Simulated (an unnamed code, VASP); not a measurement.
# What r²SCAN cost for CuTlS2

The system is a crystal of composition CuTlS2. A relaxation of cell and atoms at the r²SCAN+rVV10 level (8 atoms, 6×4×4 k mesh) needed 2.8 h in VASP, with 1 MPI rank on an Intel Xeon.

Starting cell: 8 atoms, space group Pmc2_1, edges of 3.955, 6.815 and 6.469 Å, angles of 90°, 21.79 Å³ per atom. Relaxation of cell and atoms, run with VASP 6.6.1. Settings: plane waves to 660 eV with PAW (Cu, S, Tl_d); a 6×4×4 k mesh; no spin polarisation. r²SCAN+rVV10 took 2.8 h with 1 MPI rank on an Intel Xeon. Result: relaxed volume 22.00 Å³/atom, gap 0.02 eV.

The time of r²SCAN+rVV10 includes a first relaxation with PBE, which took 64 min.

Starting cell: 8 atoms, space group Pmc2_1, edges of 3.856, 6.678 and 6.297 Å, angles of 90°, 20.27 Å³ per atom. Relaxation of cell and atoms, computed with the unnamed code. Further output: fields on a grid. Settings: plane waves to 420 eV with PAW; a 6×4×4 k mesh; no spin polarisation; PBEsol. Result: relaxed volume 21.79 Å³/atom, gap 0.05 eV.

Each step of the r²SCAN+rVV10 run was launched with `mpirun -np 1 vasp_std > vasp.out`.

Each time is the wall time of a single run on a shared host, where other jobs can slow it. The unnamed code was a development build of December 2026. Gaps are read on the k mesh, which can miss the band edges. Results belong to these settings; their convergence is not shown here.
